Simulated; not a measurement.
How long does r²SCAN take for YZn31Se31?

The system is a supercell of composition YZn31Se31 with a charge of +1 per cell. A run at the r²SCAN level (63 atoms, 1×1×1 shifted k mesh) finished in 11 s, on one NVIDIA H100 GPU and 4 threads of an AMD EPYC 7R13 (Zen 3). Every run below took under a minute.

Cell: 63 atoms, edges of 11.267 Å, angles of 90°, 22.70 Å³ per atom. Single point with forces, populations and analysis of states, run with an electronic-structure code. Settings: plane waves to 500 eV with PAW; a 1×1×1 shifted k mesh; no spin polarisation; symmetry off. r²SCAN took 11 s on one NVIDIA H100 GPU and 4 threads of an AMD EPYC 7R13 (Zen 3). Result: gap 2.20 eV, largest force 0.054 eV/Å.

Starting cell: 63 atoms, edges of 11.267 Å, angles of 90°, 22.70 Å³ per atom. Its atoms' positions may differ from those above. Relaxation of the atoms, computed with an electronic-structure code. Further output: populations. Settings: plane waves to 420 eV with PAW; a 1×1×1 shifted k mesh; no spin polarisation; symmetry off. PBEsol took 16 s on one NVIDIA H100 GPU and 4 threads of an AMD EPYC 7R13 (Zen 3). Result: gap 2.12 eV.

The r²SCAN run was launched with:
    dft run in.yaml --threads 4 --pin off --max-ram 42750MiB --runs-dir r --events-out ev --progress --plain --backend cuda --devices 0, --max-vram 37GiB

Times are wall-clock times, each measured once on a host shared with other jobs, which makes it rough. Other jobs may have used the GPU too. The times of the program are those of a development build of December 2026. Gaps lie between the cell's highest filled and lowest empty level on the k mesh. The results hold for the settings shown, and need not be converged.
